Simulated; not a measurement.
# Timings for AgSi32C31: r²SCAN and HSE06

The system is a supercell of composition AgSi32C31 with a charge of +1 per cell. A run at the HSE06 level (64 atoms, 1×1×1 shifted k mesh) took 2.0 min, on 7 threads of an Arm Neoverse V2.

Cell: 64 atoms, edges of 8.714 Å, angles of 90°, 10.34 Å³ per atom. Single points with forces, populations and analysis of states, computed with an electronic-structure code. Settings: a 1×1×1 shifted k mesh; no spin polarisation; symmetry off. Each run used 7 threads of an Arm Neoverse V2.

| Method | Basis | Gap (eV) | Largest force (eV/Å) | Wall time |
| --- | --- | --- | --- | --- |
| r²SCAN | PAW, 500 eV | 0.99 | 0.289 | 18 s |
| HSE06 | PAW, 420 eV | – | 0.188 | 2.0 min |

No ratio is drawn from the two times, since the runs differ in settings. At one k point in this cell, the results of HSE06 may be off.

The HSE06 run was launched with `dft run in.yaml --threads 7 --pin off --max-ram 13300MiB --runs-dir r --events-out ev --progress --plain`.

Times are wall-clock times, each measured once on a host shared with other jobs, which makes it rough. The program was a development build of December 2026, and later builds may differ in speed. Gaps lie between the cell's highest filled and lowest empty level on the k mesh. The 1×1×1 mesh is coarse, and a denser one would cost more. The results hold for the settings shown, and need not be converged.
